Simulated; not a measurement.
# How long does r²SCAN take for C3H4ClFNa?

C3H4ClFNa has 10 atoms, and is taken here with a charge of +1 and with spin multiplicity 1. A run at the r²SCAN-D4/def2-SVP level (109 basis functions) needed 2.8 s, on 2 threads of an Arm Neoverse V1. Every run below took under ten seconds.

Neighbour distances include: Na–Cl 2.58 Å, C–Cl 1.77 Å, Na–F 2.05 Å, Na–C 2.81 Å. Single points, run with an electronic-structure code. Each one ran with 2 threads of an Arm Neoverse V1.

| Method | Basis | Energy (hartree) | Wall time | Notes |
| --- | --- | --- | --- | --- |
| r²SCAN-D4 | def2-SVP (109 functions) | −838.31784 | 2.8 s | no search from other starts |
| HF | STO-3G (42 functions) | −826.94862 | 0.20 s |  |

No cost ratio is given, since the runs differ in settings.

The r²SCAN-D4/def2-SVP run was launched with `dft run input.yaml --threads 2 --pin off --max-ram 4350MiB --events-out events.jsonl --progress --plain --runs-dir runs`.

Times are wall-clock times, each measured once on a host shared with other jobs, which makes it rough. The times of the program are those of a development build of December 2026. Unless noted, its times include a search for a lower state from other starts. The results hold for the settings shown, and need not be converged.
